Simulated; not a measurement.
# What PBE and CCSD(T) cost for CH2OS

CH2OS has 5 atoms, and is taken here as neutral and with spin multiplicity 1. A run at the CCSD(T)/def2-TZVPP level (132 basis functions) finished in 8.5 s, on 2 threads of an AMD EPYC 7B13 (Zen 3). Every run below took under ten seconds.

Neighbour distances: S–O 1.82 Å, C–O 1.32 Å, O–H 0.98 Å, C–H 1.11 Å. Single points, computed with an electronic-structure code. Settings: def2-TZVPP (132 functions). Each run used 2 threads of an AMD EPYC 7B13 (Zen 3).

| Method | Energy (hartree) | Correlation energy (hartree) | HOMO–LUMO gap (eV) | Wall time | Notes |
| --- | --- | --- | --- | --- | --- |
| PBE-D4 | −512.26378 | – | – | 0.90 s |  |
| r²SCAN-D4 | −512.46303 | – | – | 1.6 s |  |
| B3LYP-D4 | −512.58414 | – | – | 1.1 s |  |
| PBE0-D4 | −512.28731 | – | 3.54 | 1.0 s |  |
| ωB97M-V | −512.50093 | – | – | 2.8 s |  |
| CCSD(T) | −511.87160 | −0.59978 | – | 8.5 s | 7 frozen orbitals |

On like hardware and at like settings, ωB97M-V took about 1.7 times as long as r²SCAN-D4, and CCSD(T) about 5.3 times.

The CCSD(T) run was launched with `dft run in.yaml --threads 2 --pin off --events-out ev --progress --plain --max-ram 4352MiB`.

Each time is the wall time of a single run on a host shared with other jobs, which makes it rough. The program was a development build of December 2026, and later builds may differ in speed. Unless noted, its times include a search for a lower state from other starts. Results belong to these settings; their convergence is not shown here.
